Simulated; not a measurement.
How long does PBE0 take for C5H5Cl3InN?

C5H5Cl3InN has 15 atoms, and is taken here as neutral and with spin multiplicity 3, which need not be its ground state. A run at the PBE0-D4/def2-TZVP level (377 basis functions) needed 54 s, on 4 threads of an Arm Neoverse V2. Every run below took under a minute.

Neighbour distances include: In–Cl 2.37 to 2.38 Å, In–N 2.30 Å, C–N 1.35 Å, C–C 1.40 Å. Single points, run with an electronic-structure code. Settings: def2-TZVP (377 functions); unrestricted; no search from other starts; core potential. Each run used 4 threads of an Arm Neoverse V2.

Method     Energy (hartree)  Wall time  Notes
PBE-D4     −1818.33939       55 s       started from an earlier run
r²SCAN-D4  −1819.04787       50 s       started from an earlier run
PBE0-D4    −1818.46408       54 s

No ratio to PBE-D4 is drawn for r²SCAN-D4 or PBE0-D4, because of different settings or a start from an earlier run.

The PBE0-D4 run was launched with:
    dft run in.yaml --threads 4 --pin off --events-out ev --progress --plain --max-ram 6963MiB

Each time is the wall time of a single run on a host shared with other jobs, which makes it rough. The times of the program are those of a development build of December 2026. Results belong to these settings; their convergence is not shown here.
